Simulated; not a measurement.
# C3H5NOSi at 3 levels of theory: results, times and hardware

C3H5NOSi (SMILES [SiH3]c1cnco1) has 11 atoms, and is taken here as neutral and with spin multiplicity 1. A run at the CCSD(T)/def2-SVP level (113 basis functions) needed 31 s, on 2 threads of an AMD EPYC (Zen 3). Every run below took under a minute.

Neighbour distances include: Si–C 1.87 Å, C–O 1.35 to 1.38 Å, C–N 1.29 to 1.38 Å, C–C 1.37 Å. Single points, computed with an electronic-structure code. Hardware for each run: 2 threads of an AMD EPYC (Zen 3).

| Method | Basis | Energy (hartree) | Correlation energy (hartree) | Wall time | Notes |
| --- | --- | --- | --- | --- | --- |
| MP2 | def2-TZVPP (267 functions) | −535.86160 | −1.02270 | 23 s | 10 frozen orbitals |
| CCSD(T) | def2-SVP (113 functions) | −535.35489 | −0.90280 | 31 s | 10 frozen orbitals |

No cost ratio is given, since the runs differ in settings.

Another geometry was used too. Neighbour distances include: Si–C 1.87 Å, C–O 1.33 to 1.36 Å, C–N 1.29 to 1.36 Å, C–C 1.37 Å. Single point, run with an electronic-structure code. Settings: def2-SVP (113 functions); no search from other starts. r²SCAN-D4 took 7.2 s on 2 threads of an AMD EPYC (Zen 3). Result: energy −536.33189 hartree, HOMO–LUMO gap 5.16 eV.

The CCSD(T)/def2-SVP run was launched with `dft run input.yaml --threads 2 --pin off --max-ram 5220MiB --events-out events.jsonl --progress --plain --runs-dir runs`.

Times are wall-clock times, each measured once on a shared host, where other jobs can slow it. The times of the program are those of a development build of December 2026. Unless noted, its times include a search for a lower state from other starts. The results hold for the settings shown, and need not be converged.
